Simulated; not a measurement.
C5H8O: results and run times by method

C5H8O has 14 atoms, and is taken here with a charge of −1 and with spin multiplicity 2. A run at the ωB97M-V/6-31G level (70 basis functions) needed 7.5 s, on 4 threads of an Arm Neoverse V1. Every run below took under ten seconds.

Neighbour distances: C–O 1.20 Å, C–C 1.52 to 1.53 Å, C–H 1.09 to 1.10 Å. Single point with forces, run with an electronic-structure code. Settings: 6-31G (70 functions); unrestricted. ωB97M-V took 7.5 s on 4 threads of an Arm Neoverse V1. Result: energy −270.29010 hartree.

Neighbour distances: C–O 1.20 Å, C–C 1.52 to 1.53 Å, C–H 1.09 to 1.10 Å. Single point, run with an electronic-structure code. Settings: 6-31G* (106 functions); unrestricted. SVWN5 took 3.6 s on 1 thread of an Arm Neoverse V2. Result: energy −268.13827 hartree.

The ωB97M-V/6-31G run was launched with:
    dft run in.yaml --threads 4 --pin off --events-out ev --progress --plain --max-ram 10444MiB

Times are wall-clock times, each measured once on a shared host, where other jobs can slow it. The program was a development build of December 2026, and later builds may differ in speed. Unless noted, its times include a search for a lower state from other starts. Results belong to these settings; their convergence is not shown here.
